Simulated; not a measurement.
# CH2BClFNa at 4 levels of theory: results, times and hardware

CH2BClFNa has 7 atoms, and is taken here as neutral and with spin multiplicity 1. A run at the MP2/def2-TZVPP level (195 basis functions) needed 20 s, on 1 thread of an AMD EPYC (Zen 3). Every run below took under a minute.

Neighbour distances include: Na–Cl 2.54 Å, B–Cl 1.90 Å, Na–F 2.11 Å, Na–B 2.86 Å. Single points, computed with an electronic-structure code. Each run used 1 thread of an AMD EPYC (Zen 3).
- PBE0 (def2-TZVPD, 213 functions; also forces): 32 s; energy −786.24704 hartree, HOMO–LUMO gap 2.75 eV, dipole 10.17 D
- MP2 (def2-TZVPP, 195 functions; 9 frozen orbitals): 20 s; energy −785.57174 hartree, correlation energy −0.88526 hartree
- CCSD(T) (def2-SVP, 85 functions; 9 frozen orbitals): 20 s; energy −784.87528 hartree, correlation energy −0.59614 hartree

No ratio to PBE0/def2-TZVPD is drawn for MP2/def2-TZVPP or CCSD(T)/def2-SVP, since the runs differ in settings.

Another geometry was used too. Neighbour distances include: Na–Cl 2.35 Å, B–Cl 1.83 Å, Na–F 1.89 Å, Na–B 2.61 Å. Single point, run with an electronic-structure code. Settings: def2-SVP (85 functions); no search from other starts. r²SCAN-D4 took 5.7 s on 1 thread of an AMD EPYC (Zen 3). Result: energy −786.11948 hartree.

The MP2/def2-TZVPP run was launched with `dft run input.yaml --threads 1 --pin off --max-ram 2610MiB --events-out events.jsonl --progress --plain --runs-dir runs`.

Times are wall-clock times, each measured once on a shared host, where other jobs can slow it. The program was a development build of December 2026, and later builds may differ in speed. Unless noted, its times include a search for a lower state from other starts. The results hold for the settings shown, and need not be converged.
